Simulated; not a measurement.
What HF and r²SCAN cost for C5H5BBrN

C5H5BBrN (SMILES Bc1cc(Br)ccn1) has 13 atoms, and is taken here as neutral and with spin multiplicity 1. A run at the r²SCAN-D4/def2-SVP level (155 basis functions) finished in 6.9 s, on 2 threads of an Intel Xeon at 2.5 GHz (Skylake/Cascade Lake). Every run below took under ten seconds.

Neighbour distances include: C–Br 1.91 Å, C–N 1.31 to 1.34 Å, C–C 1.38 to 1.40 Å, B–C 1.56 Å. Single points, computed with an electronic-structure code. Hardware for each run: 2 threads of an Intel Xeon at 2.5 GHz (Skylake/Cascade Lake).

Method     Basis                     Energy (hartree)  HOMO–LUMO gap (eV)  Wall time  Notes
r²SCAN-D4  def2-SVP (155 functions)  −2846.58394       2.99                6.9 s      no search from other starts
HF         STO-3G (58 functions)     −2812.67820       –                   1.3 s

No ratio is drawn from the two times, since the runs differ in settings.

The r²SCAN-D4/def2-SVP run was launched with:
    dft run input.yaml --threads 2 --pin off --max-ram 5220MiB --events-out events.jsonl --progress --plain --runs-dir runs

Times are wall-clock times, each measured once on a host shared with other jobs, which makes it rough. The program was a development build of December 2026, and later builds may differ in speed. Unless noted, its times include a search for a lower state from other starts. Results belong to these settings; their convergence is not shown here.
